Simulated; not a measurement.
# The cost of calculations on Ga4Se4

The system is a slab of composition Ga4Se4. A run at the HSE06 level (8 atoms, 6×6×1 k mesh) took 2.5 min, on 8 threads of an AMD EPYC 9R45 (Zen 5). Every run below took under five minutes.

Cell: 8 atoms, edges of 3.771, 3.771 and 45.516 Å, angles of 90°, 90° and 120°. Single points with bands on a path, computed with an electronic-structure code. Settings: no spin polarisation. Each one ran with 8 threads of an AMD EPYC 9R45 (Zen 5).

| Method | Basis | k mesh | Gap (eV) | Largest force (eV/Å) | Wall time | Notes |
| --- | --- | --- | --- | --- | --- | --- |
| PBE | PAW (an earlier set), 420 eV | 6×6×1 | 1.55 | 0.085 | 6.5 s | also forces and stress |
| r²SCAN | PAW (an earlier set), 500 eV | 12×12×1 | 1.99 | 0.305 | 16 s | also forces and stress |
| HSE06 | PAW (an earlier set), 420 eV | 6×6×1 | 2.40 | – | 2.5 min |  |

No ratio to PBE is drawn for r²SCAN or HSE06, since the runs differ in settings. The gap is 0.85 eV wider with HSE06 than with PBE.

The starting cell is the same as above. Relaxations of the atoms and part of the cell, run with an electronic-structure code. Settings: a 12×12×1 k mesh; no spin polarisation. Hardware for each run: 8 threads of an AMD EPYC 9R45 (Zen 5).

| Method | Basis | Gap (eV) | Wall time |
| --- | --- | --- | --- |
| PBE | PAW (an earlier set), 420 eV | 1.60 | 61 s |
| r²SCAN-D3(BJ) | PAW (an earlier set), 500 eV | 2.07 | 79 s |

No cost ratio is given, since the runs differ in settings.

The HSE06 run was launched with `dft run input.yaml --threads 8 --pin off --max-ram 20480MiB --backend cpu --events-out ev --progress --plain --runs-dir out`.

Times are wall-clock times, each measured once on a host shared with other jobs, which makes it rough. The program was a development build of December 2026, and later builds may differ in speed. Gaps lie between the cell's highest filled and lowest empty level on the k mesh. Results belong to these settings; their convergence is not shown here.
